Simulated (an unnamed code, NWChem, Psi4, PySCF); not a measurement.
# Timings for CH5N: PBE, CCSD(T) and more

CH5N has 7 atoms, and is taken here with a charge of +1 and with spin multiplicity 2. A run at the CCSD(T)/aug-cc-pVDZ level (91 basis functions) finished in 51 s in the unnamed code, on 1 thread of an Arm Neoverse V1.

Neighbour distances: C–N 1.45 Å, N–H 1.01 Å, C–H 1.09 to 1.10 Å. Single points, run with the unnamed code. Settings: unrestricted. Each run used 1 thread of an Arm Neoverse V1.

| Method | Basis | Energy (hartree) | Correlation energy (hartree) | Wall time | Notes |
| --- | --- | --- | --- | --- | --- |
| PBE | aug-cc-pVDZ (91 functions) | −95.39043 | – | 7.2 s |  |
| SVWN5 | aug-cc-pVDZ (91 functions) | −94.65677 | – | 4.5 s |  |
| r²SCAN | aug-cc-pVDZ (91 functions) | −95.46110 | – | 14 s |  |
| HF | aug-cc-pVDZ (91 functions) | −94.92348 | – | 3.3 s |  |
| B3LYP | aug-cc-pVDZ (91 functions) | −95.51981 | – | 9.0 s |  |
| HSE06 | aug-cc-pVDZ (91 functions) | −95.39802 | – | 9.0 s |  |
| PBE0 | aug-cc-pVDZ (91 functions) | −95.40340 | – | 9.9 s |  |
| PBE-QIDH | aug-cc-pVDZ (91 functions) | −95.36652 | – | 9.9 s | 2 frozen orbitals |
| MP2 | aug-cc-pVDZ (91 functions) | −95.21613 | −0.29265 | 3.9 s | 2 frozen orbitals |
| RPA@PBE | aug-cc-pVDZ (91 functions) | −95.42196 | −0.52808 | 11 s | 2 frozen orbitals |
| CCSD(T) | aug-cc-pVDZ (91 functions) | −95.26162 | −0.33814 | 51 s | 2 frozen orbitals |
| CCSDT | STO-3G (15 functions) | −93.91187 | −0.12769 | 0.76 s | 2 frozen orbitals |
| CCSDT(Q) | STO-3G (15 functions) | −93.91195 | −0.12777 | 1.0 s | 2 frozen orbitals |
| CCSDTQ | STO-3G (15 functions) | −93.91196 | −0.12778 | 35 s | 2 frozen orbitals |
| full CI | STO-3G (15 functions) | −93.91195 | – | 26 s | 2 frozen orbitals |

No ratio to PBE/aug-cc-pVDZ is drawn for the higher levels, because of different settings or searches for a lower state. MP2/aug-cc-pVDZ gives 87 % of the correlation energy of CCSD(T)/aug-cc-pVDZ.

The geometry is the same as above. Single points, run with Psi4 1.11. Settings: aug-cc-pVDZ (91 functions); unrestricted.

| Method | Energy (hartree) | Correlation energy (hartree) | Hardware | Notes |
| --- | --- | --- | --- | --- |
| PBE | −95.39043 | – | 1 thread, Intel Xeon at 2.5 GHz (Skylake/Cascade Lake) | also forces |
| M06-L | −95.50435 | – | 1 thread, Intel Xeon at 2.5 GHz (Skylake/Cascade Lake) | also forces |
| HF | −94.92348 | – | 1 thread, Intel Xeon 6975P-C (Granite Rapids) | also forces |
| HSE06 | −95.41119 | – | 1 thread, AMD EPYC 9R45 (Zen 5) | also forces |
| B2PLYP | −95.41117 | – | 1 thread, Intel Xeon 6975P-C (Granite Rapids) | 2 frozen orbitals; density fitting for correlation |
| MP2 | −95.21613 | −0.29265 | 1 thread, Intel Xeon 6975P-C (Granite Rapids) | 2 frozen orbitals |
| MP3 | −95.24601 | −0.32253 | 1 thread, Intel Xeon at 2.5 GHz (Skylake/Cascade Lake) | 2 frozen orbitals |
| CCSD | −95.25285 | −0.32937 | 1 thread, Intel Xeon 6975P-C (Granite Rapids) | 2 frozen orbitals |

MP2 gives 89 % of the correlation energy of CCSD.

The geometry is the same as above. Single points, run with PySCF 2.14.0. Settings: STO-6G (15 functions); unrestricted. Each run used 1 thread of an Intel Xeon Platinum 8259CL (Cascade Lake).

| Method | Energy (hartree) | Correlation energy (hartree) | Notes |
| --- | --- | --- | --- |
| PBE | −95.13370 | – |  |
| r²SCAN | −95.21703 | – |  |
| PBE0 | −95.15719 | – |  |
| B2PLYP | −95.10004 | – | 2 frozen orbitals |
| MP2 | −94.78544 | −0.09363 | 2 frozen orbitals |
| CISD | −94.81369 | −0.12188 | 2 frozen orbitals |
| CCSD(T) | −94.82113 | −0.12932 | 2 frozen orbitals |
| CCSDT | −94.82138 | −0.12957 | 2 frozen orbitals |

CCSDT lies 0.25 millihartree below CCSD(T).

The geometry is the same as above. Single points, run with NWChem 7.3.0. Settings: aug-cc-pVDZ (91 functions); unrestricted.

| Method | Energy (hartree) | Correlation energy (hartree) | Hardware | Notes |
| --- | --- | --- | --- | --- |
| PBE | −95.39043 | – | 1 thread, Intel Xeon Platinum 8259CL (Cascade Lake) |  |
| r²SCAN | −95.46108 | – | 1 thread, Intel Xeon Platinum 8259CL (Cascade Lake) |  |
| HF | −94.92348 | – | 1 thread, Intel Xeon 6975P-C (Granite Rapids) |  |
| ωB97X | −95.48832 | – | 1 thread, Intel Xeon Platinum 8488C (Sapphire Rapids) |  |
| B2PLYP | −95.41119 | – | 1 thread, Intel Xeon Platinum 8488C (Sapphire Rapids) | 2 frozen orbitals |
| MP2 | −95.21613 | −0.29265 | 1 thread, Intel Xeon Platinum 8375C (Ice Lake) | 2 frozen orbitals |

The CCSD(T)/aug-cc-pVDZ run was launched with `dft run in.yaml --threads 1 --pin off --max-ram 3480MiB --events-out events.jsonl --progress --plain --runs-dir runs`.

Times are wall-clock times, each measured once on a shared host, where other jobs can slow it. The times of the unnamed code are those of a development build of December 2026. Unless noted, its times include a search for a lower state from other starts. Results belong to these settings; their convergence is not shown here.
